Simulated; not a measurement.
# Timings for CH5AlGeSi: HF and r²SCAN

CH5AlGeSi has 9 atoms, and is taken here as neutral and with spin multiplicity 1. A run at the r²SCAN-D4/def2-SVP level (107 basis functions) finished in 4.5 s, on 2 threads of an Intel Xeon at 2.5 GHz (Skylake/Cascade Lake). Every run below took under ten seconds.

Neighbour distances include: Ge–Si 2.48 Å, Ge–C 2.00 Å, Al–Si 2.50 Å, Al–C 2.05 Å. Single points, run with an electronic-structure code. Each one ran with 2 threads of an Intel Xeon at 2.5 GHz (Skylake/Cascade Lake).

| Method | Basis | Energy (hartree) | Wall time | Notes |
| --- | --- | --- | --- | --- |
| r²SCAN-D4 | def2-SVP (107 functions) | −2649.38966 | 4.5 s | no search from other starts |
| HF | STO-3G (46 functions) | −2616.55061 | 1.5 s |  |

No cost ratio is given, since the runs differ in settings.

The r²SCAN-D4/def2-SVP run was launched with `dft run input.yaml --threads 2 --pin off --max-ram 4350MiB --events-out events.jsonl --progress --plain --runs-dir runs`.

Times are wall-clock times, each measured once on a shared host, where other jobs can slow it. The program was a development build of December 2026, and later builds may differ in speed. Unless noted, its times include a search for a lower state from other starts. The results hold for the settings shown, and need not be converged.
